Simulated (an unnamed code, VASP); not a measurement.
Ga3AlN4: results and run times by method

The system is an interface cell of composition Ga3AlN4. A run at the HSE06 level (8 atoms, 4×4×1 k mesh) finished in 15 min in VASP, with 1 MPI rank on an Intel Xeon (Emerald Rapids).

Cell: 8 atoms, edges of 3.183, 3.183 and 10.252 Å, angles of 90°, 90° and 120°. Single points with forces and stress, computed with VASP 6.6.1. Settings: plane waves to 520 eV with PAW (Al, Ga_d, N); no spin polarisation. Hardware for each run: 1 MPI rank on an Intel Xeon (Emerald Rapids).

Method  k mesh  Gap (eV)  Largest force (eV/Å)  Wall time  Notes
PBEsol  6×6×2   2.27      0.011                 45 s       also fields on a grid
HSE06   4×4×1   3.63      0.085                 15 min

No cost ratio is given, since the runs differ in settings. The time of HSE06 includes a first step with PBE, which took 15 s.

The cell is the same as above. Single point with forces, populations and analysis of states, computed with the unnamed code. Settings: plane waves to 420 eV with PAW; a 4×4×1 k mesh; no spin polarisation. HSE06 result: gap 3.61 eV, largest force 0.079 eV/Å.

Each step of the HSE06 (VASP) run was launched with:
    mpirun -np 1 vasp_std > vasp.out

Times are wall-clock times, each measured once on a shared host, where other jobs can slow it. The unnamed code was a development build of December 2026. Gaps lie between the cell's highest filled and lowest empty level on the k mesh. The results hold for the settings shown, and need not be converged.
